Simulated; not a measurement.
# SiH3ClF: results and run times by method

SiH3ClF (SMILES F[SiH3].[Cl-]) has 6 atoms, and is taken here with a charge of −1 and with spin multiplicity 1. A run at the CCSD(T)/def2-TZVPPD level (190 basis functions) took 44 s, on 2 threads of an Arm Neoverse V2.

Neighbour distances: Si–F 1.69 Å, Si–H 1.49 Å. No bond of normal length joins Cl and SiH3F, which come within 3.69 Å. Single points, computed with an electronic-structure code. Settings: def2-TZVPPD (190 functions). Each one ran with 2 threads of an Arm Neoverse V2.
- PBE-D4: 1.8 s; energy −851.09312 hartree
- r²SCAN-D4: 3.7 s; energy −851.43041 hartree
- B3LYP-D4: 2.8 s; energy −851.58501 hartree
- PBE0-D4: 2.5 s; energy −851.15781 hartree, HOMO–LUMO gap 4.63 eV
- ωB97M-V: 8.0 s; energy −851.45437 hartree
- CCSD(T) (11 frozen orbitals): 44 s; energy −850.44896 hartree, correlation energy −0.65188 hartree

On like hardware and at like settings, r²SCAN-D4 took about 2.1 times as long as PBE-D4, ωB97M-V about 4.5 times and CCSD(T) about 24 times.

The CCSD(T) run was launched with `dft run in.yaml --threads 2 --pin off --events-out ev --progress --plain --max-ram 5222MiB`.

Times are wall-clock times, each measured once on a shared host, where other jobs can slow it. The program was a development build of December 2026, and later builds may differ in speed. Unless noted, its times include a search for a lower state from other starts. The results hold for the settings shown, and need not be converged.
